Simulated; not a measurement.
# Si32C30Sb: results and run times by method

The system is a supercell of composition Si32C30Sb with a charge of +1 per cell. A run at the r²SCAN level (63 atoms, 1×1×1 shifted k mesh) needed 52 s, on 7 threads of an Arm Neoverse V2. Every run below took under five minutes.

Starting cell: 63 atoms, edges of 8.714 Å, angles of 90°, 10.50 Å³ per atom. Relaxation of the atoms, computed with an electronic-structure code. Further output: populations. Settings: plane waves to 420 eV with PAW; a 1×1×1 shifted k mesh; spin-polarised; symmetry off. PBEsol took 98 s on 7 threads of an Arm Neoverse V2. Result: gap 1.04 eV.

Cell: 63 atoms, edges of 8.714 Å, angles of 90°, 10.50 Å³ per atom. Its atoms' positions may differ from those above. Single point with forces, populations and analysis of states, run with an electronic-structure code. Settings: plane waves to 500 eV with PAW; a 1×1×1 shifted k mesh; spin-polarised; symmetry off. r²SCAN took 52 s on 7 threads of an Arm Neoverse V2. Result: gap 1.40 eV, largest force 0.247 eV/Å.

The r²SCAN run was launched with `dft run in.yaml --threads 7 --pin off --max-ram 13300MiB --runs-dir r --events-out ev --progress --plain`.

Times are wall-clock times, each measured once on a host shared with other jobs, which makes it rough. The times of the program are those of a development build of December 2026. With spin, its times can include a search for a lower state. Gaps lie between the cell's highest filled and lowest empty level on the k mesh. The 1×1×1 mesh is coarse, and a denser one would cost more. Some runs may not have reached the lowest state. The results hold for the settings shown, and need not be converged.
